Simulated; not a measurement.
# NaGa31As32 at 2 levels of theory: results, times and hardware

The system is a supercell of composition NaGa31As32 with a charge of −1 per cell. A run at the HSE06 level (64 atoms, 1×1×1 shifted k mesh) needed 81 s, on one NVIDIA GB200 GPU and 8 threads of an Arm Neoverse V2.

Cell: 64 atoms, edges of 11.320 Å, angles of 90°, 22.67 Å³ per atom. Single point with forces, populations and analysis of states, run with an electronic-structure code. Settings: plane waves to 420 eV with PAW; a 1×1×1 shifted k mesh; spin-polarised; symmetry off. HSE06 took 81 s on one NVIDIA GB200 GPU and 8 threads of an Arm Neoverse V2. Result: largest force 0.117 eV/Å.

At one k point in this cell, the results of HSE06 may be off.

Starting cell: 64 atoms, edges of 11.320 Å, angles of 90°, 22.67 Å³ per atom. Its atoms' positions may differ from those above. Relaxation of the atoms, run with an electronic-structure code. Further output: populations. Settings: plane waves to 420 eV with PAW; a 1×1×1 shifted k mesh; spin-polarised; symmetry off. PBEsol took 14 s on one NVIDIA GB200 GPU and 8 threads of an Arm Neoverse V2. Result: gap 0.15 eV, net moment 1.00 μB.

The HSE06 run was launched with `dft run in.yaml --threads 8 --pin off --max-ram 118750MiB --runs-dir r --events-out ev --progress --plain --backend cuda --devices 0, --max-vram 170GiB`.

Each time is the wall time of a single run on a host shared with other jobs, which makes it rough. Other jobs may have used the GPU too. The times of the program are those of a development build of December 2026. With spin, its times can include a search for a lower state. Gaps lie between the cell's highest filled and lowest empty level on the k mesh. Results belong to these settings; their convergence is not shown here.
